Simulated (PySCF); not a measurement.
# C6H12NP at 2 levels of theory: results, times and hardware

C6H12NP (SMILES CC(C)P(C)CC#N) has 20 atoms, and is taken here as neutral and with spin multiplicity 1. An NMR calculation at the PBE0/pcSseg-1 level (203 basis functions) took 33 s in PySCF, on 1 thread of an Arm Neoverse V2. Every run below took under a minute.

Neighbour distances: C–P 1.85 to 1.89 Å, C–N 1.16 Å, C–C 1.45 to 1.53 Å, C–H 1.10 to 1.11 Å. NMR calculations, run with PySCF 2.14.0 (with in-house routines). Settings: pcSseg-1 (203 functions); density fitting. Each one ran with 1 thread of an Arm Neoverse V2.

| Method | Mean C shielding (ppm) | Mean H shielding (ppm) | HOMO–LUMO gap (eV) | Wall time | Notes |
| --- | --- | --- | --- | --- | --- |
| PBE | 140.9 | 29.96 | 5.25 | 45 s |  |
| PBE0 | 145.4 | 29.88 | 7.24 | 33 s | continuum solvent, water |

No cost ratio is given, since the runs differ in settings.

Each time is the wall time of a single run on a shared host, where other jobs can slow it. Results belong to these settings; their convergence is not shown here.
